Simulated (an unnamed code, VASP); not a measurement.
Timings for Sr2PtSb2: r²SCAN

The system is a crystal of composition Sr2PtSb2. A relaxation of cell and atoms at the r²SCAN+rVV10 level (10 atoms, 4×4×4 k mesh) finished in 4.2 h in VASP, with 1 MPI rank on an Intel Xeon (Emerald Rapids).

Starting cell: 10 atoms, space group Cmcm, edges of 8.109, 8.109 and 5.585 Å, angles of 90°, 90° and 129.7°, 28.27 Å³ per atom. Relaxation of cell and atoms, computed with VASP 6.6.1. Settings: plane waves to 550 eV with PAW (Pt, Sb, Sr_sv); a 4×4×4 k mesh; no spin polarisation. r²SCAN+rVV10 took 4.2 h with 1 MPI rank on an Intel Xeon (Emerald Rapids). Result: relaxed volume 29.07 Å³/atom, no gap.

The time of r²SCAN+rVV10 includes a first relaxation with PBE, which took 49 min.

Starting cell: 10 atoms, space group Cmcm, edges of 8.330, 8.330 and 6.327 Å, angles of 90°, 90° and 131.7°, 32.76 Å³ per atom. Relaxation of cell and atoms, computed with the unnamed code. Settings: plane waves to 420 eV with PAW; a 4×4×4 k mesh; no spin polarisation; PBEsol. Result: relaxed volume 28.27 Å³/atom, no gap.

Each step of the r²SCAN+rVV10 run was launched with:
    mpirun -np 1 vasp_std > vasp.out

Times are wall-clock times, each measured once on a shared host, where other jobs can slow it. The results hold for the settings shown, and need not be converged.
